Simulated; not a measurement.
# GaSbH4Se at 11 levels of theory: results, times and hardware

GaSbH4Se (SMILES [GaH2][SbH][SeH]) has 7 atoms, and is taken here as neutral and with spin multiplicity 1. A run at the CCSD(T)/def2-TZVPP level (202 basis functions) needed 2.4 min, on 4 threads of an Arm Neoverse V1. Every run below took under five minutes.

Neighbour distances include: Sb–Se 2.57 Å, Ga–Sb 2.62 Å, Sb–H 1.72 Å, Se–H 1.47 Å. Single points, computed with an electronic-structure code. Settings: core potential. Hardware for each run: 4 threads of an Arm Neoverse V1.

| Method | Basis | Energy (hartree) | Correlation energy (hartree) | HOMO–LUMO gap (eV) | Dipole (D) | Wall time | Notes |
| --- | --- | --- | --- | --- | --- | --- | --- |
| LDA | def2-TZVPP (202 functions) | −4562.23662 | – | 2.65 | – | 1.1 s |  |
| BLYP-D4 | def2-TZVPP (202 functions) | −4569.14865 | – | 2.69 | – | 1.9 s |  |
| B97M-V | def2-TZVPP (202 functions) | −4568.27698 | – | 3.17 | – | 11 s |  |
| r²SCAN-D4 | def2-TZVPP (202 functions) | −4569.15766 | – | 3.25 | 1.27 | 4.9 s | also forces |
| HSE06-D4 | def2-TZVPP (202 functions) | −4568.55855 | – | 3.90 | – | 3.4 s |  |
| PBE0-D4 | def2-TZVPP (202 functions) | −4568.55838 | – | 4.65 | – | 3.2 s |  |
| r²SCAN0-D4 | def2-TZVPP (202 functions) | −4569.09335 | – | 4.94 | – | 6.0 s |  |
| B2PLYP | def2-TZVPP (202 functions) | −4568.12538 | – | – | – | 6.0 s | 22 frozen orbitals |
| MP2 | def2-QZVPP (380 functions) | −4566.44100 | −1.64869 | – | – | 19 s | 22 frozen orbitals |
| RPA@PBE | def2-TZVPP (202 functions) | −4565.92447 | −1.28915 | – | – | 4.8 s | 22 frozen orbitals |
| CCSD(T) | def2-TZVPP (202 functions) | −4565.59908 | −0.89685 | – | – | 2.4 min | 22 frozen orbitals |

With matching settings and hardware, B2PLYP/def2-TZVPP took about 5.2 times as long as LDA/def2-TZVPP, RPA@PBE/def2-TZVPP about 4.2 times and CCSD(T)/def2-TZVPP about 120 times. No ratio to LDA/def2-TZVPP is drawn for r²SCAN-D4/def2-TZVPP or MP2/def2-QZVPP, since the runs differ in settings.

The CCSD(T)/def2-TZVPP run was launched with `dft run in.yaml --threads 4 --pin off --events-out ev --progress --plain --max-ram 10444MiB`.

Each time is the wall time of a single run on a host shared with other jobs, which makes it rough. The times of the program are those of a development build of December 2026. Unless noted, its times include a search for a lower state from other starts. The results hold for the settings shown, and need not be converged.
